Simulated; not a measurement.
# Timings for CHAlSeZn: HF and r²SCAN

CHAlSeZn has 5 atoms, and is taken here as neutral and with spin multiplicity 1. A run at the r²SCAN-D4/def2-SVP level (100 basis functions) finished in 7.2 s, on 1 thread of an Arm Neoverse N1. Every run below took under ten seconds.

Neighbour distances include: Al–Se 2.19 Å, Zn–Al 2.79 Å, Zn–C 1.96 Å, Al–C 1.96 Å. Single points, computed with an electronic-structure code. Each one ran with 1 thread of an Arm Neoverse N1.

| Method | Basis | Energy (hartree) | Wall time | Notes |
| --- | --- | --- | --- | --- |
| r²SCAN-D4 | def2-SVP (100 functions) | −4461.29759 | 7.2 s | no search from other starts |
| HF | STO-3G (51 functions) | −4407.77069 | 9.6 s |  |

No ratio is drawn from the two times, since the runs differ in settings.

The r²SCAN-D4/def2-SVP run was launched with `dft run input.yaml --threads 1 --pin off --max-ram 2610MiB --events-out events.jsonl --progress --plain --runs-dir runs`.

Times are wall-clock times, each measured once on a host shared with other jobs, which makes it rough. The times of the program are those of a development build of December 2026. Unless noted, its times include a search for a lower state from other starts. Results belong to these settings; their convergence is not shown here.
